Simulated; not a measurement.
# VCu3S4: results and run times by method

The system is a crystal of composition VCu3S4. A run at the HSE06 level (8 atoms, 4×4×4 k mesh) took 27 min, on 1 thread of an Arm Neoverse V1.

Cell: 8 atoms, space group P-43m, edges of 5.433 Å, angles of 90°, 20.04 Å³ per atom. Single points with forces and stress, computed with an electronic-structure code. Settings: no spin polarisation. Each one ran with 1 thread of an Arm Neoverse V1.

| Method | Basis | k mesh | Gap (eV) | Pressure (GPa) | Largest force (eV/Å) | Wall time | Notes |
| --- | --- | --- | --- | --- | --- | --- | --- |
| PBE | PAW, 420 eV | 4×4×4 | 1.02 | 0.0 | 0.000 | 9.6 s |  |
| r²SCAN | PAW, 500 eV | 6×6×6 | 1.16 | −2.1 | 0.245 | 44 s |  |
| HSE06 | PAW, 420 eV | 4×4×4 | 2.01 | −1.5 | 0.654 | 27 min | also bands on a path, DOS, populations and fields on a grid |

No ratio to PBE is drawn for r²SCAN or HSE06, since the runs differ in settings. From PBE to HSE06 the gap goes from 1.02 to 2.01 eV.

The HSE06 run was launched with `dft run input.yaml --threads 1 --pin off --max-ram 2560MiB --backend cpu --events-out ev --progress --plain --runs-dir out`.

Times are wall-clock times, each measured once on a host shared with other jobs, which makes it rough. The program was a development build of December 2026, and later builds may differ in speed. Gaps are read on the k mesh, which can miss the band edges. The results hold for the settings shown, and need not be converged.
